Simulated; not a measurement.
# The cost of calculations on Si4S

The system is a crystal of composition Si4S. A run at the r²SCAN level (10 atoms, 10×10×4 k mesh) finished in 1.8 min, on 1 thread of an Intel Xeon at 2.7 GHz. Every run below took under five minutes.

Cell: 10 atoms, space group Pmma, edges of 3.639, 3.909 and 16.161 Å, angles of 90°, 22.99 Å³ per atom. Single points with forces and stress, run with an electronic-structure code. Settings: no spin polarisation. Each run used 1 thread of an Intel Xeon at 2.7 GHz.
- PBE (plane waves to 420 eV with PAW; 6×6×2 mesh): 14 s; gap 0.26 eV, pressure 0.0 GPa, largest force 0.010 eV/Å
- r²SCAN (plane waves to 500 eV with PAW; 10×10×4 mesh): 1.8 min; gap 0.45 eV, pressure −1.3 GPa, largest force 0.195 eV/Å

No cost ratio is given, since the runs differ in settings.

The r²SCAN run was launched with `dft run input.yaml --threads 1 --pin off --max-ram 2560MiB --backend cpu --events-out ev --progress --plain --runs-dir out`.

Times are wall-clock times, each measured once on a host shared with other jobs, which makes it rough. The times of the program are those of a development build of December 2026. Gaps are read on the k mesh, which can miss the band edges. The results hold for the settings shown, and need not be converged.
